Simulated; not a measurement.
# In5Ga5Sb5As5 at 2 levels of theory: results, times and hardware

The system is an interface cell of composition In5Ga5Sb5As5. A run at the HSE06 level (20 atoms, 4×4×1 k mesh) needed 55 s, on one NVIDIA H100 GPU and 4 threads of an AMD EPYC 7R13 (Zen 3). Every run below took under a minute.

Cell: 20 atoms, edges of 4.323, 4.323 and 30.412 Å, angles of 90°. Single points with forces, populations and analysis of states, run with an electronic-structure code. Settings: a 4×4×1 k mesh; no spin polarisation. Each run used one NVIDIA H100 GPU and 4 threads of an AMD EPYC 7R13 (Zen 3).

| Method | Basis | Gap (eV) | Largest force (eV/Å) | Wall time |
| --- | --- | --- | --- | --- |
| r²SCAN | PAW, 500 eV | 0.04 | 0.029 | 5.5 s |
| HSE06 | PAW, 420 eV | 0.33 | 0.082 | 55 s |

No ratio is drawn from the two times, since the runs differ in settings.

The HSE06 run was launched with `dft run in.yaml --threads 4 --pin off --max-ram 42750MiB --runs-dir r --events-out ev --progress --plain --backend cuda --devices 0, --max-vram 37GiB`.

Times are wall-clock times, each measured once on a host shared with other jobs, which makes it rough. Other jobs may have used the GPU too. The program was a development build of December 2026, and later builds may differ in speed. Gaps lie between the cell's highest filled and lowest empty level on the k mesh. Results belong to these settings; their convergence is not shown here.
